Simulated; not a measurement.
MoNH2O2Cl: results and run times by method

MoNH2O2Cl (SMILES [NH2][Mo](=[O])(=[O])[Cl]) has 7 atoms, and is taken here as neutral and with spin multiplicity 1. A run at the CCSD(T)/def2-TZVPP level (219 basis functions) needed 3.4 min, on 4 threads of an Arm Neoverse V1. Every run below took under five minutes.

Neighbour distances: Mo–Cl 2.27 Å, Mo–O 1.67 Å, Mo–N 1.91 Å, N–H 1.01 Å. Single points, computed with an electronic-structure code. Settings: core potential. Hardware for each run: 4 threads of an Arm Neoverse V1.

Method      Basis                       Energy (hartree)  Correlation energy (hartree)  HOMO–LUMO gap (eV)  Dipole (D)  Wall time  Notes
BLYP-D4     def2-TZVPP (219 functions)  −735.09917        –                             4.16                –           2.1 s
revPBE-D4   def2-TZVPP (219 functions)  −735.06492        –                             4.21                –           1.9 s
B97M-V      def2-TZVPP (219 functions)  −734.94794        –                             4.64                –           8.5 s
r²SCAN-D4   def2-TZVPP (219 functions)  −735.03653        –                             4.54                3.85        4.8 s      also forces
HSE06-D4    def2-TZVPP (219 functions)  −734.70522        –                             5.49                –           3.2 s
PBE0-D4     def2-TZVPP (219 functions)  −734.72242        –                             6.27                –           2.9 s
r²SCAN0-D4  def2-TZVPP (219 functions)  −734.91213        –                             6.51                –           5.5 s
PBE-QIDH    def2-TZVPP (219 functions)  −734.54798        –                             –                   –           6.0 s      8 frozen orbitals
MP2         def2-QZVPP (382 functions)  −734.22400        −1.62786                      –                   –           15 s       8 frozen orbitals
RPA@PBE     def2-TZVPP (219 functions)  −734.61964        −2.13715                      –                   –           6.0 s      8 frozen orbitals
CCSD(T)     def2-TZVPP (219 functions)  −734.08992        −1.52154                      –                   –           3.4 min    8 frozen orbitals

At the same numerical settings on the same kind of machine, PBE-QIDH/def2-TZVPP took about 2.8 times as long as BLYP-D4/def2-TZVPP, RPA@PBE/def2-TZVPP about 2.8 times and CCSD(T)/def2-TZVPP about 97 times. No ratio to BLYP-D4/def2-TZVPP is drawn for r²SCAN-D4/def2-TZVPP or MP2/def2-QZVPP, since the runs differ in settings.

The CCSD(T)/def2-TZVPP run was launched with:
    dft run in.yaml --threads 4 --pin off --events-out ev --progress --plain --max-ram 10444MiB

Times are wall-clock times, each measured once on a host shared with other jobs, which makes it rough. The times of the program are those of a development build of December 2026. Unless noted, its times include a search for a lower state from other starts. The results hold for the settings shown, and need not be converged.
